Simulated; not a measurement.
# Timings for TaCu4: PBE and r²SCAN

The system is a crystal of composition TaCu4. A run at the r²SCAN level (5 atoms, 16×16×16 k mesh) finished in 73 s, on 1 thread of an Intel Xeon 6975P-C (Granite Rapids).

Cell: 5 atoms, space group I4/mmm, edges of 8.688 Å, angles of 161.4°, 161.4° and 26.4°, 13.28 Å³ per atom. Single points with forces and stress, run with an electronic-structure code. Settings: a 16×16×16 k mesh; no spin polarisation. Hardware for each run: 1 thread of an Intel Xeon 6975P-C (Granite Rapids).
- PBE (plane waves to 420 eV with PAW; also bands on a path, DOS, Bader charges and populations): 1.9 min; no gap, pressure 0.0 GPa, largest force 0.000 eV/Å
- r²SCAN (plane waves to 500 eV with PAW): 73 s; no gap, pressure −5.4 GPa, largest force 0.084 eV/Å

No cost ratio is given, since the runs differ in settings.

The r²SCAN run was launched with `dft run input.yaml --threads 1 --pin off --max-ram 2560MiB --backend cpu --events-out ev --progress --plain --runs-dir out`.

Times are wall-clock times, each measured once on a shared host, where other jobs can slow it. The program was a development build of December 2026, and later builds may differ in speed. Results belong to these settings; their convergence is not shown here.
